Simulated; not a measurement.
Timings for C6H7NO2: r²SCAN, CCSD(T) and more

C6H7NO2 (SMILES C=Cc1ncc(OC)o1) has 16 atoms, and is taken here as neutral and with spin multiplicity 1. A run at the CCSD(T)/def2-SVP level (161 basis functions) took 3.1 min, on 2 threads of an Intel Xeon at 2.5 GHz (Skylake/Cascade Lake).

Neighbour distances: C–O 1.33 to 1.42 Å, C–N 1.30 to 1.38 Å, C–C 1.34 to 1.44 Å, C–H 1.09 to 1.10 Å. Single points, computed with an electronic-structure code. Each one ran with 2 threads of an Intel Xeon at 2.5 GHz (Skylake/Cascade Lake).

Method   Basis                       Energy (hartree)  Correlation energy (hartree)  Wall time  Notes
MP2      def2-TZVPP (377 functions)  −437.18892        −1.61831                      56 s       9 frozen orbitals
CCSD(T)  def2-SVP (161 functions)    −436.48475        −1.41401                      3.1 min    9 frozen orbitals

No cost ratio is given, since the runs differ in settings.

Another geometry was used too. Neighbour distances: C–O 1.34 to 1.42 Å, C–N 1.30 to 1.36 Å, C–C 1.33 to 1.44 Å, C–H 1.07 to 1.09 Å. Single point, run with an electronic-structure code. Settings: def2-SVP (161 functions); no search from other starts. r²SCAN-D4 took 2.3 s on 2 threads of an Intel Xeon 6975P-C (Granite Rapids). Result: energy −437.43598 hartree, HOMO–LUMO gap 3.37 eV.

The CCSD(T)/def2-SVP run was launched with:
    dft run input.yaml --threads 2 --pin off --max-ram 5220MiB --events-out events.jsonl --progress --plain --runs-dir runs

Each time is the wall time of a single run on a shared host, where other jobs can slow it. The times of the program are those of a development build of December 2026. Unless noted, its times include a search for a lower state from other starts. The results hold for the settings shown, and need not be converged.
